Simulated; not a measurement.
# How long does CCSD(T) take for NbN2H3F2?

NbN2H3F2 (SMILES [NH]=[Nb]([NH2])([F])[F]) has 8 atoms, and is taken here as neutral and with spin multiplicity 1. A run at the CCSD(T)/def2-TZVPP level (222 basis functions) needed 2.5 min, on 4 threads of an Arm Neoverse V2. Every run below took under five minutes.

Neighbour distances: Nb–F 1.88 Å, Nb–N 1.74 to 1.95 Å, N–H 1.01 Å. Single points, computed with an electronic-structure code. Settings: core potential. Each one ran with 4 threads of an Arm Neoverse V2.

| Method | Basis | Energy (hartree) | Correlation energy (hartree) | HOMO–LUMO gap (eV) | Dipole (D) | Wall time | Notes |
| --- | --- | --- | --- | --- | --- | --- | --- |
| LDA | def2-TZVPP (222 functions) | −366.07155 | – | 4.73 | – | 0.90 s |  |
| BLYP-D4 | def2-TZVPP (222 functions) | −368.29453 | – | 4.71 | – | 1.4 s |  |
| B97M-V | def2-TZVPP (222 functions) | −368.25235 | – | 5.23 | – | 6.0 s |  |
| r²SCAN-D4 | def2-TZVPP (222 functions) | −368.23390 | – | 5.18 | 2.49 | 3.4 s | also forces |
| HSE06-D4 | def2-TZVPP (222 functions) | −367.99007 | – | 6.25 | – | 2.0 s |  |
| PBE0-D4 | def2-TZVPP (222 functions) | −368.00461 | – | 7.04 | – | 1.9 s |  |
| r²SCAN50 | def2-TZVPP (222 functions) | −368.02468 | – | – | – | 3.2 s |  |
| B2PLYP | def2-TZVPP (222 functions) | −368.06740 | – | – | – | 4.2 s | 4 frozen orbitals |
| MP2 | def2-QZVPP (399 functions) | −367.76670 | −1.52860 | – | – | 10 s | 4 frozen orbitals |
| RPA@PBE | def2-TZVPP (222 functions) | −368.19650 | −2.06467 | – | – | 3.9 s | 4 frozen orbitals |
| CCSD(T) | def2-TZVPP (222 functions) | −367.66114 | −1.44192 | – | – | 2.5 min | 4 frozen orbitals |

With matching settings and hardware, B2PLYP/def2-TZVPP took about 2.9 times as long as BLYP-D4/def2-TZVPP, RPA@PBE/def2-TZVPP about 2.7 times and CCSD(T)/def2-TZVPP about 100 times. No ratio to BLYP-D4/def2-TZVPP is drawn for r²SCAN-D4/def2-TZVPP or MP2/def2-QZVPP, since the runs differ in settings.

The CCSD(T)/def2-TZVPP run was launched with `dft run in.yaml --threads 4 --pin off --events-out ev --progress --plain --max-ram 10444MiB`.

Each time is the wall time of a single run on a host shared with other jobs, which makes it rough. The program was a development build of December 2026, and later builds may differ in speed. Unless noted, its times include a search for a lower state from other starts. Results belong to these settings; their convergence is not shown here.
